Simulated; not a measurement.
# C6H17GaS: results and run times by method

C6H17GaS has 25 atoms, and is taken here as neutral and with spin multiplicity 1. A run at the RPA@PBE/def2-SVP level (219 basis functions) finished in 8.5 s, on 4 threads of an Intel Xeon at 2.6 GHz, building on an earlier run.

Neighbour distances include: Ga–S 2.68 Å, Ga–C 2.00 Å, C–C 1.52 to 1.53 Å, S–H 1.35 Å. Single points, computed with an electronic-structure code. Settings: def2-TZVPP. Hardware for each run: one NVIDIA H100 GPU and 4 threads of an AMD EPYC 7R13 (Zen 3).

| Method | Energy (hartree) | Dipole (D) | Wall time | Notes |
| --- | --- | --- | --- | --- |
| PBE-D4 | −2561.22616 | 2.55 | 3.0 s | also forces |
| r²SCAN-D4 | −2561.83552 | 2.61 | 3.2 s | also forces |
| B3LYP-D4 | −2562.14242 | 2.60 | 2.6 s | also forces |
| PBE0-D4 | −2561.34683 | 2.62 | 2.5 s | also forces |
| ωB97M-V | −2561.73779 | 2.60 | 5.5 s | also forces |
| B2PLYP | −2561.28829 | – | 3.2 s |  |
| MP2 | −2559.48253 | – | 2.1 s |  |
| CCSD(T) | −2559.63775 | – | 34 s |  |

No ratio to PBE-D4 is drawn for the higher levels, because of different settings or a GPU on a shared host.

Another geometry was used too. Neighbour distances include: Ga–S 2.71 Å, Ga–C 2.01 to 2.02 Å, C–C 1.53 Å, S–H 1.36 Å. Single points, run with an electronic-structure code. Settings: def2-SVP (219 functions); no search from other starts; started from an earlier run. Each run used 4 threads of an Intel Xeon at 2.6 GHz.

| Method | Energy (hartree) | Correlation energy (hartree) | HOMO–LUMO gap (eV) | Wall time | Notes |
| --- | --- | --- | --- | --- | --- |
| PBE-D4 | −2560.57536 | – | 4.20 | 2.8 s |  |
| RPA@PBE | −2559.32767 | −2.07248 | – | 8.5 s | 20 frozen orbitals |

No cost ratio is given, because of a start from an earlier run.

The RPA@PBE/def2-SVP run was launched with `dft run in.yaml --threads 4 --pin off --events-out ev --progress --plain --max-ram 6963MiB`.

Each time is the wall time of a single run on a host shared with other jobs, which makes it rough. Other jobs may have used the GPU too. The program was a development build of December 2026, and later builds may differ in speed. Unless noted, its times include a search for a lower state from other starts. The results hold for the settings shown, and need not be converged.
